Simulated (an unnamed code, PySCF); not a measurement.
# What r²SCAN and CCSD(T) cost for C6H5Cl

C6H5Cl (SMILES C=C1C=CC=C1Cl) has 12 atoms, and is taken here as neutral and with spin multiplicity 1. A run at the CCSD(T)/def2-SVP level (127 basis functions) needed 23 s in the unnamed code, on 2 threads of an Intel Xeon at 2.7 GHz.

Neighbour distances: C–Cl 1.71 Å, C–C 1.34 to 1.48 Å, C–H 1.09 Å. Single points, run with the unnamed code. Each one ran with 2 threads of an Intel Xeon at 2.7 GHz.
- MP2 (def2-TZVPP, 298 functions; 11 frozen orbitals): 14 s; energy −690.78650 hartree, correlation energy −1.13110 hartree
- CCSD(T) (def2-SVP, 127 functions; 11 frozen orbitals): 23 s; energy −690.24740 hartree, correlation energy −1.00341 hartree

No ratio is drawn from the two times, since the runs differ in settings.

Another geometry was used too. Neighbour distances: C–Cl 1.71 Å, C–C 1.33 to 1.47 Å, C–H 1.07 to 1.08 Å. NMR calculation with field gradients and fields on a grid, run with PySCF 2.14.0 (with in-house routines). Settings: pcSseg-1 (151 functions); density fitting; PBE0. Result: mean C shielding 48.5 ppm, mean H shielding 25.29 ppm, HOMO–LUMO gap 4.12 eV.

Neighbour distances: C–Cl 1.71 Å, C–C 1.33 to 1.47 Å, C–H 1.07 to 1.08 Å. Single point, run with the unnamed code. Settings: def2-SVP (127 functions); no search from other starts. r²SCAN-D4 took 2.6 s on 2 threads of an Intel Xeon at 2.7 GHz. Result: energy −691.31055 hartree.

The CCSD(T)/def2-SVP run was launched with `dft run input.yaml --threads 2 --pin off --max-ram 4350MiB --events-out events.jsonl --progress --plain --runs-dir runs`.

Each time is the wall time of a single run on a host shared with other jobs, which makes it rough. The times of the unnamed code are those of a development build of December 2026. Unless noted, its times include a search for a lower state from other starts. The results hold for the settings shown, and need not be converged.
